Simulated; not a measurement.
# The cost of calculations on C5H11N2

C5H11N2 (SMILES CC=[N+](C)CC=N) has 18 atoms, and is taken here with a charge of +1 and with spin multiplicity 1. A run at the CCSD(T)/def2-SVP level (153 basis functions) finished in 37 s, on 4 threads of an Arm Neoverse V1. Every run below took under a minute.

Neighbour distances: C–N 1.26 to 1.47 Å, C–C 1.47 to 1.52 Å, N–H 1.03 Å, C–H 1.09 to 1.10 Å. Single points, computed with an electronic-structure code. Each one ran with 4 threads of an Arm Neoverse V1.

| Method | Basis | Energy (hartree) | Correlation energy (hartree) | Wall time | Notes |
| --- | --- | --- | --- | --- | --- |
| MP2 | def2-TZVPP (371 functions) | −305.75072 | −1.23218 | 11 s | 7 frozen orbitals |
| CCSD(T) | def2-SVP (153 functions) | −305.30244 | −1.12235 | 37 s | 7 frozen orbitals |

No ratio is drawn from the two times, since the runs differ in settings.

Another geometry was used too. Neighbour distances: C–N 1.25 to 1.45 Å, C–C 1.46 to 1.52 Å, N–H 1.01 Å, C–H 1.08 to 1.09 Å. Single point, computed with an electronic-structure code. Settings: def2-SVP (153 functions); no search from other starts. r²SCAN-D4 took 2.1 s on 4 threads of an Arm Neoverse V1. Result: energy −305.98022 hartree.

The CCSD(T)/def2-SVP run was launched with `dft run input.yaml --threads 4 --pin off --max-ram 7830MiB --events-out events.jsonl --progress --plain --runs-dir runs`.

Times are wall-clock times, each measured once on a host shared with other jobs, which makes it rough. The program was a development build of December 2026, and later builds may differ in speed. Unless noted, its times include a search for a lower state from other starts. Results belong to these settings; their convergence is not shown here.
